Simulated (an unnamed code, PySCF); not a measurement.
# GeHOBr at 10 levels of theory: results, times and hardware

GeHOBr (SMILES [OH][Ge][Br]) has 4 atoms, and is taken here as neutral and with spin multiplicity 1. A run at the CCSD(T)/def2-SVPD level (110 basis functions) took 89 s in the unnamed code, on 1 thread of an Arm Neoverse V1.

Neighbour distances: Ge–Br 2.38 Å, Ge–O 1.77 Å, O–H 0.96 Å. Single points, computed with the unnamed code. Settings: def2-SVPD (110 functions). Hardware for each run: 1 thread of an Arm Neoverse V1.

| Method | Energy (hartree) | Correlation energy (hartree) | HOMO–LUMO gap (eV) | Wall time | Notes |
| --- | --- | --- | --- | --- | --- |
| BLYP | −4726.52004 | – | 3.53 | 11 s |  |
| PBE | −4725.66587 | – | 3.58 | 11 s |  |
| r²SCAN | −4726.38754 | – | 3.91 | 22 s |  |
| HF | −4722.67235 | – | 10.78 | 5.7 s |  |
| B3LYP | −4726.51393 | – | 5.01 | 13 s |  |
| BHLYP | −4726.36908 | – | 7.21 | 14 s |  |
| PBE0 | −4725.79904 | – | 5.42 | 14 s |  |
| MP2 | −4723.32252 | −0.65017 | – | 7.8 s | 19 frozen orbitals |
| CCSD(T) | −4723.34381 | −0.67145 | – | 89 s | 19 frozen orbitals |

With matching settings and hardware, r²SCAN took about 2.1 times as long as PBE, PBE0 about 1.3 times and MP2 about 0.74 times. A ratio under one can come from fewer iterations or a quieter host. No ratio to PBE is drawn for CCSD(T), since the runs differ in settings. MP2 gives 97 % of the correlation energy of CCSD(T).

The geometry is the same as above. Single point, run with PySCF 2.14.0. Settings: 6-31G* (80 functions). G₀W₀@BP86 result: HOMO–LUMO gap 9.16 eV.

The GW gap is that between quasiparticle levels.

The CCSD(T)/def2-SVPD run was launched with `dft run in.yaml --threads 1 --pin off --max-ram 2610MiB --events-out events.jsonl --progress --plain --runs-dir runs`.

Each time is the wall time of a single run on a shared host, where other jobs can slow it. The unnamed code was a development build of December 2026, and later builds may differ in speed. Unless noted, its times include a search for a lower state from other starts. Results belong to these settings; their convergence is not shown here.
